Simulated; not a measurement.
# Timings for Ga16P16N: PBE, HSE06 and more

The system is a supercell of composition Ga16P16N with a charge of −1 per cell. A run at the HSE06 level (33 atoms, 1×1×1 shifted k mesh) needed 66 s, on 8 threads of an Arm Neoverse V2, building on an earlier run. Every run below took under five minutes.

Cell: 33 atoms, edges of 9.442 Å, angles of 109.5°, 19.64 Å³ per atom. Single points with forces, run with an electronic-structure code. Settings: a 1×1×1 shifted k mesh; no spin polarisation. Each run used 8 threads of an Arm Neoverse V2.
- LDA (plane waves to 420 eV with PAW (an earlier set)): 5.5 s; gap 1.41 eV, largest force 0.276 eV/Å
- PBE (plane waves to 550 eV with PAW (an earlier set)): 7.6 s; gap 1.50 eV, largest force 0.015 eV/Å
- r²SCAN (plane waves to 500 eV with PAW (an earlier set)): 8.9 s; gap 1.71 eV, largest force 0.345 eV/Å
- HSE06 (plane waves to 420 eV with PAW (an earlier set); started from an earlier run; also populations and analysis of states): 66 s; gap 2.24 eV, largest force 0.334 eV/Å

No ratio to PBE is drawn for r²SCAN or HSE06, since the runs differ in settings. From LDA to HSE06 the gap goes from 1.41 to 2.24 eV. At one k point in this cell, the results of HSE06 may be off.

The HSE06 run was launched with `dft run input.yaml --threads 8 --pin off --max-ram 19783MiB --backend cpu --events-out ev --progress --plain --runs-dir out`.

Each time is the wall time of a single run on a host shared with other jobs, which makes it rough. The times of the program are those of a development build of December 2026. Gaps lie between the cell's highest filled and lowest empty level on the k mesh. The 1×1×1 mesh is coarse, and a denser one would cost more. The results hold for the settings shown, and need not be converged.
